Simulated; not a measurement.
# The cost of calculations on BSi2NH8O2

BSi2NH8O2 (SMILES O[SiH2]NBO[SiH3]) has 14 atoms, and is taken here as neutral and with spin multiplicity 1. A run at the r²SCAN-D4/def2-SVP level (132 basis functions) needed 2.5 s, on 2 threads of an Arm Neoverse V2. Every run below took under ten seconds.

Neighbour distances include: Si–O 1.60 to 1.63 Å, Si–N 1.74 Å, B–O 1.33 Å, B–N 1.41 Å. Single points, computed with an electronic-structure code. Each run used 2 threads of an Arm Neoverse V2.

| Method | Basis | Energy (hartree) | HOMO–LUMO gap (eV) | Wall time | Notes |
| --- | --- | --- | --- | --- | --- |
| r²SCAN-D4 | def2-SVP (132 functions) | −813.48108 | 6.64 | 2.5 s | no search from other starts |
| HF | STO-3G (46 functions) | −801.81340 | – | 0.20 s |  |

No ratio is drawn from the two times, since the runs differ in settings.

The r²SCAN-D4/def2-SVP run was launched with `dft run input.yaml --threads 2 --pin off --max-ram 6090MiB --events-out events.jsonl --progress --plain --runs-dir runs`.

Times are wall-clock times, each measured once on a host shared with other jobs, which makes it rough. The times of the program are those of a development build of December 2026. Unless noted, its times include a search for a lower state from other starts. The results hold for the settings shown, and need not be converged.
